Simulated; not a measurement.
# Al2H3Br at 6 levels of theory: results, times and hardware

Al2H3Br has 6 atoms, and is taken here as neutral and with spin multiplicity 1. A run at the CCSD(T)/def2-TZVPP level (174 basis functions) finished in 53 s, on 2 threads of an Arm Neoverse V1.

Neighbour distances: Al–Br 2.51 to 2.66 Å, Al–Al 2.72 Å, Al–H 1.60 Å, H–H 0.76 Å. No bond of normal length joins Al2HBr and H2, which come within 2.29 Å. Single points, run with an electronic-structure code. Settings: def2-TZVPP (174 functions). Hardware for each run: 2 threads of an Arm Neoverse V1.

| Method | Energy (hartree) | Correlation energy (hartree) | HOMO–LUMO gap (eV) | Wall time | Notes |
| --- | --- | --- | --- | --- | --- |
| PBE-D4 | −3060.16688 | – | – | 2.5 s |  |
| r²SCAN-D4 | −3060.74788 | – | – | 6.0 s |  |
| B3LYP-D4 | −3060.91024 | – | – | 3.4 s |  |
| PBE0-D4 | −3060.29870 | – | 3.23 | 3.9 s |  |
| ωB97M-V | −3060.63879 | – | – | 14 s |  |
| CCSD(T) | −3058.49342 | −0.49690 | – | 53 s | 19 frozen orbitals |

On like hardware and at like settings, r²SCAN-D4 took about 2.4 times as long as PBE-D4, ωB97M-V about 5.5 times and CCSD(T) about 22 times.

The CCSD(T) run was launched with `dft run in.yaml --threads 2 --pin off --events-out ev --progress --plain --max-ram 4352MiB`.

Times are wall-clock times, each measured once on a shared host, where other jobs can slow it. The times of the program are those of a development build of December 2026. Unless noted, its times include a search for a lower state from other starts. Results belong to these settings; their convergence is not shown here.
